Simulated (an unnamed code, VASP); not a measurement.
# What r²SCAN cost for SrBrCl

The system is a periodic cell of composition SrBrCl. A relaxation of cell and atoms at the r²SCAN+rVV10 level (6 atoms, 6×6×4 k mesh) needed 3.5 min in the unnamed code, on 2 threads of an AMD EPYC (Zen 3).

Starting cell: 6 atoms, edges of 5.021, 5.034 and 7.115 Å, angles of 90°, 29.98 Å³ per atom. Relaxation of cell and atoms, computed with the unnamed code. Further output: fields on a grid. Settings: plane waves to 500 eV with PAW; a 6×6×4 k mesh; no spin polarisation. r²SCAN+rVV10 took 3.5 min on 2 threads of an AMD EPYC (Zen 3). Result: relaxed volume 30.53 Å³/atom, gap 4.81 eV.

Starting cell: 6 atoms, space group P1, edges of 4.981, 4.988 and 7.173 Å, angles of 89.7°, 89.8° and 89.2°, 29.70 Å³ per atom. Relaxation of cell and atoms, computed with VASP 6.6.1. Settings: plane waves to 500 eV with PAW (Br, Cl, Sr_sv); a 4×4×4 k mesh; no spin polarisation; PBEsol. Result: relaxed volume 30.05 Å³/atom, gap 4.19 eV.

The r²SCAN+rVV10 run was launched with `dft run input.yaml --threads 2 --pin off --max-ram 2211MiB --backend cpu --events-out ev --progress --plain --runs-dir out`.

Each time is the wall time of a single run on a shared host, where other jobs can slow it. The times of the unnamed code are those of a development build of December 2026. Gaps are read on the k mesh, which can miss the band edges. Results belong to these settings; their convergence is not shown here.
